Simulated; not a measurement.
# How long does HSE06 take for BeZn7O8?

The system is a periodic cell of composition BeZn7O8. A run at the HSE06 level (96 atoms, 1×1×1 k mesh) needed 26 s, on one NVIDIA GB200 GPU and 8 threads of an Arm Neoverse V2. Every run below took under a minute.

Cell: 96 atoms, space group P1, edges of 9.464, 10.949 and 10.226 Å, angles of 90°, 11.04 Å³ per atom. Single point with forces, populations and analysis of states, computed with an electronic-structure code. Settings: plane waves to 420 eV with PAW; a 1×1×1 k mesh; no spin polarisation. HSE06 took 26 s on one NVIDIA GB200 GPU and 8 threads of an Arm Neoverse V2. Result: gap 2.90 eV, largest force 0.116 eV/Å.

Starting cell: 96 atoms, space group P1, edges of 9.496, 10.966 and 10.227 Å, angles of 90°, 11.09 Å³ per atom. Relaxation of the atoms and part of the cell, run with an electronic-structure code. Further output: populations. Settings: plane waves to 420 eV with PAW; a 1×1×1 shifted k mesh; no spin polarisation; symmetry off. PBEsol took 7.4 s on one NVIDIA GB200 GPU and 8 threads of an Arm Neoverse V2. Result: relaxed volume 11.04 Å³/atom, gap 2.00 eV.

The HSE06 run was launched with `dft run in.yaml --threads 8 --pin off --max-ram 118750MiB --runs-dir r --events-out ev --progress --plain --backend cuda --devices 0, --max-vram 170GiB`.

Times are wall-clock times, each measured once on a host shared with other jobs, which makes it rough. Other jobs may have used the GPU too. The program was a development build of December 2026, and later builds may differ in speed. Gaps are read on the k mesh, which can miss the band edges. The results hold for the settings shown, and need not be converged.
